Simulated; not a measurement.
Timings for ZrN2: PBE, CCSDT(Q) and more

ZrN2 has 3 atoms, and is taken here with a charge of +1 and with spin multiplicity 4, which need not be its ground state. A run at the CCSDT(Q)/def2-SVP level (59 basis functions) needed 28 s, on one NVIDIA H100 GPU and 2 threads of an AMD EPYC 7R13 (Zen 3). Every run below took under five minutes.

Neighbour distances: Zr–N 1.95 Å. Single points, run with an electronic-structure code. Settings: def2-TZVPP (118 functions); unrestricted; core potential.

Method   Energy (hartree)  Correlation energy (hartree)  Wall time  Hardware                                            Notes
PBE      −156.00175        –                             18 s       1 × NVIDIA H100 + 2 threads, AMD EPYC 7R13 (Zen 3)
r²SCAN   −156.07344        –                             23 s       1 × NVIDIA H100 + 2 threads, AMD EPYC 7R13 (Zen 3)
HF       −155.08515        –                             31 s       1 thread, AMD EPYC 7R13 (Zen 3)
B3LYP    −156.11377        –                             11 s       1 × NVIDIA H100 + 2 threads, AMD EPYC 7R13 (Zen 3)
PBE0     −155.95862        –                             11 s       1 × NVIDIA H100 + 2 threads, AMD EPYC 7R13 (Zen 3)
ωB97M-V  −155.97525        –                             23 s       1 × NVIDIA H100 + 2 threads, AMD EPYC 7R13 (Zen 3)
B2PLYP   −155.86144        –                             20 s       1 × NVIDIA H100 + 2 threads, AMD EPYC 7R13 (Zen 3)  6 frozen orbitals
RPA@PBE  −155.70208        −0.74477                      16 s       1 × NVIDIA H100 + 2 threads, AMD EPYC 7R13 (Zen 3)  6 frozen orbitals
CCSD(T)  −155.50049        −0.41534                      62 s       1 × NVIDIA H100 + 2 threads, AMD EPYC 7R13 (Zen 3)  6 frozen orbitals

No ratio to PBE is drawn for the higher levels, because of searches for a lower state. ⟨S²⟩ of the unrestricted determinant reaches 5.13, against 3.75 for a pure spin state. The T1 diagnostic reaches 0.094, so coupled cluster is less dependable here than usual.

Another geometry was used too. Neighbour distances: Zr–N 1.80 Å. Single points, run with an electronic-structure code. Settings: def2-SVP (59 functions); unrestricted; core potential.

Method    Energy (hartree)  Correlation energy (hartree)  Wall time  Hardware                                            Notes
PBE       −155.86575        –                             19 s       1 thread, AMD EPYC 7R13 (Zen 3)
CCSDT(Q)  −155.28158        −0.36520                      28 s       1 × NVIDIA H100 + 2 threads, AMD EPYC 7R13 (Zen 3)  6 frozen orbitals

No cost ratio is given, since the runs differ in hardware. ⟨S²⟩ of the unrestricted determinant reaches 4.34, against 3.75 for a pure spin state. The T1 diagnostic reaches 0.071, so coupled cluster is less dependable here than usual.

The CCSDT(Q)/def2-SVP run was launched with:
    dft run in.yaml --threads 2 --pin off --events-out ev --progress --plain --max-ram 24576MiB --backend cuda --devices 0, --max-vram 18GiB

Each time is the wall time of a single run on a host shared with other jobs, which makes it rough. Other jobs may have used the GPU too. The times of the program are those of a development build of December 2026. Unless noted, its times include a search for a lower state from other starts. The results hold for the settings shown, and need not be converged.
